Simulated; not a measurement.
# CH7FN2OSi at 4 levels of theory: results, times and hardware

CH7FN2OSi has 13 atoms, and is taken here as neutral and with spin multiplicity 1. A geometry optimisation at the B3LYP-D4/6-31G level (72 basis functions) needed 2.3 min, on 2 threads of an Intel Xeon at 2.5 GHz (Skylake/Cascade Lake).

Neighbour distances at the start include: Si–F 1.59 Å, Si–O 1.68 Å, Si–N 1.82 Å, C–O 1.42 Å. Geometry optimisations, computed with an electronic-structure code. Settings: 6-31G (72 functions).

| Method | Energy (hartree) | Dipole (D) | Wall time | Hardware |
| --- | --- | --- | --- | --- |
| B3LYP-D4 | −616.41816 | 2.18 | 2.3 min | 2 threads, Intel Xeon at 2.5 GHz (Skylake/Cascade Lake) |
| CAM-B3LYP | −616.26581 | 2.19 | 65 s | 1 thread, Arm Neoverse V2 |
| PBE0-D4 | −615.91555 | 2.24 | 77 s | 1 thread, Arm Neoverse V1 |

No ratio to B3LYP-D4 is drawn for CAM-B3LYP or PBE0-D4, since the runs differ in hardware.

Neighbour distances at the start include: Si–F 1.59 Å, Si–O 1.68 Å, Si–N 1.82 Å, C–O 1.42 Å. Geometry optimisation, computed with an electronic-structure code. Settings: STO-3G (41 functions). r²SCAN took 59 s on 1 thread of an AMD EPYC 9R45 (Zen 5). Result: energy −608.52037 hartree, dipole 1.26 D.

The B3LYP-D4/6-31G run was launched with `dft run input.yaml --threads 2 --pin off --max-ram 3072MiB --backend cpu --events-out ev --progress --plain --runs-dir out`.

Times are wall-clock times, each measured once on a host shared with other jobs, which makes it rough. The program was a development build of December 2026, and later builds may differ in speed. Unless noted, its times include a search for a lower state from other starts. The results hold for the settings shown, and need not be converged.
